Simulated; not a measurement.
# C6H12 at 3 levels of theory: results, times and hardware

C6H12 (SMILES CC1CCC1C) has 18 atoms, and is taken here as neutral and with spin multiplicity 1. A run at the CCSD(T)/def2-SVP level (144 basis functions) took 49 s, on 2 threads of an Arm Neoverse V2. Every run below took under a minute.

Neighbour distances: C–C 1.52 to 1.56 Å, C–H 1.11 Å. Single points, computed with an electronic-structure code. Each one ran with 2 threads of an Arm Neoverse V2.

| Method | Basis | Energy (hartree) | Correlation energy (hartree) | Wall time | Notes |
| --- | --- | --- | --- | --- | --- |
| MP2 | def2-TZVPP (354 functions) | −235.29565 | −1.04326 | 16 s | 6 frozen orbitals |
| CCSD(T) | def2-SVP (144 functions) | −234.96831 | −0.96486 | 49 s | 6 frozen orbitals |

No cost ratio is given, since the runs differ in settings.

Another geometry was used too. Neighbour distances: C–C 1.52 to 1.55 Å, C–H 1.09 Å. Single point, computed with an electronic-structure code. Settings: def2-SVP (144 functions); no search from other starts. r²SCAN-D4 took 3.6 s on 2 threads of an Arm Neoverse V2. Result: energy −235.51659 hartree, HOMO–LUMO gap 8.45 eV.

The CCSD(T)/def2-SVP run was launched with `dft run input.yaml --threads 2 --pin off --max-ram 5220MiB --events-out events.jsonl --progress --plain --runs-dir runs`.

Times are wall-clock times, each measured once on a host shared with other jobs, which makes it rough. The times of the program are those of a development build of December 2026. Unless noted, its times include a search for a lower state from other starts. Results belong to these settings; their convergence is not shown here.
